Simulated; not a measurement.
How long does CCSD(T) take for GaSiH5O4?

GaSiH5O4 has 11 atoms, and is taken here as neutral and with spin multiplicity 1. A run at the CCSD(T)/def2-TZVPP level (284 basis functions) finished in 7.5 s, on one NVIDIA H100 GPU and 2 threads of an AMD EPYC 7R13 (Zen 3). Every run below took under a minute.

Neighbour distances include: Ga–Si 2.71 Å, Ga–O 1.88 to 2.20 Å, Si–O 1.60 to 1.70 Å, Ga–H 1.56 Å. Single points, run with an electronic-structure code. Each one ran with one NVIDIA H100 GPU and 2 threads of an AMD EPYC 7R13 (Zen 3).

Method     Basis                       Energy (hartree)  Correlation energy (hartree)  HOMO–LUMO gap (eV)  Dipole (D)  Wall time  Notes
BLYP-D4    def2-TZVPP (284 functions)  −2518.67894       –                             5.44                –           8.0 s
revPBE-D4  def2-TZVPP (284 functions)  −2518.35376       –                             5.56                –           14 s
B97M-V     def2-TZVPP (284 functions)  −2518.11685       –                             6.08                –           18 s
r²SCAN-D4  def2-TZVPP (284 functions)  −2518.47341       –                             6.27                1.97        15 s       also forces
HSE06-D4   def2-TZVPP (284 functions)  −2517.93541       –                             6.96                –           4.8 s
PBE0-D4    def2-TZVPP (284 functions)  −2517.95627       –                             7.73                –           14 s
ωB97X-V    def2-TZVPP (284 functions)  −2518.32258       –                             12.05               –           9.5 s
B2PLYP     def2-TZVPP (284 functions)  −2517.97735       –                             –                   –           6.5 s      18 frozen orbitals
MP2        def2-QZVPP (537 functions)  −2516.65829       −1.63703                      –                   –           7.5 s      18 frozen orbitals
RPA@PBE    def2-TZVPP (284 functions)  −2516.85267       −1.99309                      –                   –           9.0 s      18 frozen orbitals
CCSD(T)    def2-TZVPP (284 functions)  −2516.31660       −1.36044                      –                   –           7.5 s      18 frozen orbitals

No ratio to BLYP-D4/def2-TZVPP is drawn for the higher levels, because of different settings or a GPU on a shared host. A busy host probably lengthened several of these runs.

The CCSD(T)/def2-TZVPP run was launched with:
    dft run in.yaml --threads 2 --pin off --events-out ev --progress --plain --max-ram 32768MiB --backend cuda --devices 0, --max-vram 18GiB

Times are wall-clock times, each measured once on a shared host, where other jobs can slow it. Other jobs may have used the GPU too. The program was a development build of December 2026, and later builds may differ in speed. Unless noted, its times include a search for a lower state from other starts. The results hold for the settings shown, and need not be converged.
